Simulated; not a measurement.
# How long does r²SCAN take for Cd4SnO2?

The system is a crystal of composition Cd4SnO2. A run at the r²SCAN level (7 atoms, 12×12×2 k mesh) took 19 s, on 1 thread of an Intel Xeon 6975P-C (Granite Rapids).

Cell: 7 atoms, space group P-3m1, edges of 3.169, 3.169 and 17.422 Å, angles of 90°, 90° and 120°, 21.65 Å³ per atom. Single points with forces and stress, computed with an electronic-structure code. Settings: no spin polarisation. Hardware for each run: 1 thread of an Intel Xeon 6975P-C (Granite Rapids).

| Method | Basis | k mesh | Gap (eV) | Pressure (GPa) | Largest force (eV/Å) | Wall time |
| --- | --- | --- | --- | --- | --- | --- |
| PBE | PAW, 420 eV | 6×6×2 | none | 0.1 | 0.191 | 4.0 s |
| r²SCAN | PAW, 500 eV | 12×12×2 | none | −3.3 | 0.568 | 19 s |

No cost ratio is given, since the runs differ in settings.

The r²SCAN run was launched with `dft run input.yaml --threads 1 --pin off --max-ram 2560MiB --backend cpu --events-out ev --progress --plain --runs-dir out`.

Each time is the wall time of a single run on a shared host, where other jobs can slow it. The times of the program are those of a development build of December 2026. Results belong to these settings; their convergence is not shown here.
